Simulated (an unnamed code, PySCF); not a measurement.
C6H5NP2 at 4 levels of theory: results, times and hardware

C6H5NP2 (SMILES Cc1cpc(C#N)pc1) has 14 atoms, and is taken here as neutral and with spin multiplicity 1. A run at the CCSD(T)/def2-SVP level (159 basis functions) took 50 s in the unnamed code, on 4 threads of an Arm Neoverse V1.

Neighbour distances: C–P 1.73 to 1.76 Å, C–N 1.17 Å, C–C 1.40 to 1.51 Å, C–H 1.10 Å. Single points, run with the unnamed code. Each run used 4 threads of an Arm Neoverse V1.

Method   Basis                       Energy (hartree)  Correlation energy (hartree)  Wall time  Notes
MP2      def2-TZVPP (371 functions)  −967.55318        −1.42890                      17 s       17 frozen orbitals
CCSD(T)  def2-SVP (159 functions)    −966.84699        −1.27626                      50 s       17 frozen orbitals

No cost ratio is given, since the runs differ in settings.

Another geometry was used too. Neighbour distances: C–P 1.73 to 1.75 Å, C–N 1.15 Å, C–C 1.39 to 1.50 Å, C–H 1.08 to 1.09 Å. NMR calculation with field gradients and fields on a grid, run with PySCF 2.14.0 (with in-house routines). Settings: pcSseg-1 (192 functions); density fitting; PBE0. Result: mean C shielding 52.6 ppm, mean H shielding 26.31 ppm, HOMO–LUMO gap 5.09 eV.

Neighbour distances: C–P 1.73 to 1.75 Å, C–N 1.15 Å, C–C 1.39 to 1.50 Å, C–H 1.08 to 1.09 Å. Single point, computed with the unnamed code. Settings: def2-SVP (159 functions); no search from other starts. r²SCAN-D4 took 2.9 s on 4 threads of an Arm Neoverse V1. Result: energy −968.43010 hartree.

The CCSD(T)/def2-SVP run was launched with:
    dft run input.yaml --threads 4 --pin off --max-ram 7830MiB --events-out events.jsonl --progress --plain --runs-dir runs

Times are wall-clock times, each measured once on a host shared with other jobs, which makes it rough. The unnamed code was a development build of December 2026, and later builds may differ in speed. Unless noted, its times include a search for a lower state from other starts. Results belong to these settings; their convergence is not shown here.
